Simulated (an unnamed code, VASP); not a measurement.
Cs2P3 at 2 levels of theory: results, times and hardware

The system is a crystal of composition Cs2P3. A relaxation of cell and atoms at the r²SCAN+rVV10 level (10 atoms, 4×4×4 k mesh) needed 3.4 min in the unnamed code, on 4 threads of an Intel Xeon at 2.5 GHz (Skylake/Cascade Lake).

Starting cell: 10 atoms, space group R-3c, edges of 8.421 Å, angles of 54.3°, 36.64 Å³ per atom. Relaxation of cell and atoms, computed with the unnamed code. Settings: plane waves to 500 eV with PAW; a 4×4×4 k mesh; no spin polarisation. r²SCAN+rVV10 took 3.4 min on 4 threads of an Intel Xeon at 2.5 GHz (Skylake/Cascade Lake). Result: relaxed volume 37.05 Å³/atom, no gap.

The cell is the same as at the start above. Single point with forces and stress, computed with VASP 6.6.1. Settings: plane waves to 500 eV with PAW (Cs_sv, P); a 4×4×4 k mesh; no spin polarisation; PBEsol with 1 MPI rank on an Intel Xeon. Result: no gap, pressure 0.0 GPa, largest force 0.051 eV/Å.

The r²SCAN+rVV10 run was launched with:
    dft run input.yaml --threads 4 --pin off --max-ram 4608MiB --backend cpu --events-out ev --progress --plain --runs-dir out

Each time is the wall time of a single run on a host shared with other jobs, which makes it rough. The times of the unnamed code are those of a development build of December 2026. The results hold for the settings shown, and need not be converged.
